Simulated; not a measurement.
How long does CCSD(T) take for BSiNH?

BSiNH has 4 atoms, and is taken here with a charge of +1 and with spin multiplicity 5, which need not be its ground state. A run at the CCSD(T)/def2-QZVPP level (214 basis functions) finished in 60 s, on 4 threads of an Arm Neoverse V2.

Neighbour distances: Si–N 1.67 Å, B–Si 1.92 Å, Si–H 1.49 Å. Single points, run with an electronic-structure code. Settings: unrestricted.

Method    Basis                       Energy (hartree)  Correlation energy (hartree)  Wall time  Hardware                                            Notes
LDA       cc-pVDZ (51 functions)      −367.14604        –                             2.6 s      1 thread, Arm Neoverse V2
PBE       cc-pVDZ (51 functions)      −368.81541        –                             5.5 s      1 thread, Arm Neoverse V2
r²SCAN    cc-pVDZ (51 functions)      −369.00704        –                             7.0 s      1 thread, Arm Neoverse V2
HF        cc-pVDZ (51 functions)      −368.15239        –                             1.3 s      1 thread, Arm Neoverse V2
B3LYP     cc-pVDZ (51 functions)      −369.09240        –                             2.0 s      1 thread, Arm Neoverse V2
PBE0      cc-pVDZ (51 functions)      −368.85455        –                             2.1 s      1 thread, Arm Neoverse V2
ωB97M-V   cc-pVDZ (51 functions)      −369.02229        –                             9.0 s      1 thread, Arm Neoverse V2
PBE-QIDH  cc-pVDZ (51 functions)      −368.72691        –                             2.8 s      1 thread, Arm Neoverse V2                           7 frozen orbitals
RPA@PBE   cc-pVDZ (51 functions)      −368.53440        −0.41793                      7.0 s      1 thread, Arm Neoverse V2                           7 frozen orbitals
CCSD(T)   cc-pVDZ (51 functions)      −368.39353        −0.24114                      8.5 s      1 thread, Arm Neoverse V2                           7 frozen orbitals
CCSD(T)   def2-TZVPP (118 functions)  −368.48709        −0.29609                      9.0 s      1 × NVIDIA H100 + 2 threads, AMD EPYC 7R13 (Zen 3)  7 frozen orbitals
CCSD(T)   def2-QZVPP (214 functions)  −368.51737        −0.31445                      60 s       4 threads, Arm Neoverse V2                          7 frozen orbitals
CCSDT(Q)  cc-pVDZ (51 functions)      −368.39599        −0.24360                      59 s       1 thread, Arm Neoverse V2                           7 frozen orbitals

No ratio to PBE/cc-pVDZ is drawn for the higher levels, because of different hardware or settings or searches for a lower state. CCSDT(Q)/cc-pVDZ lies 2.46 millihartree below CCSD(T)/cc-pVDZ.

The CCSD(T)/def2-QZVPP run was launched with:
    dft run in.yaml --threads 4 --pin off --events-out ev --progress --plain --max-ram 9574MiB

Times are wall-clock times, each measured once on a host shared with other jobs, which makes it rough. Other jobs may have used the GPU too. The times of the program are those of a development build of December 2026. Unless noted, its times include a search for a lower state from other starts. The results hold for the settings shown, and need not be converged.
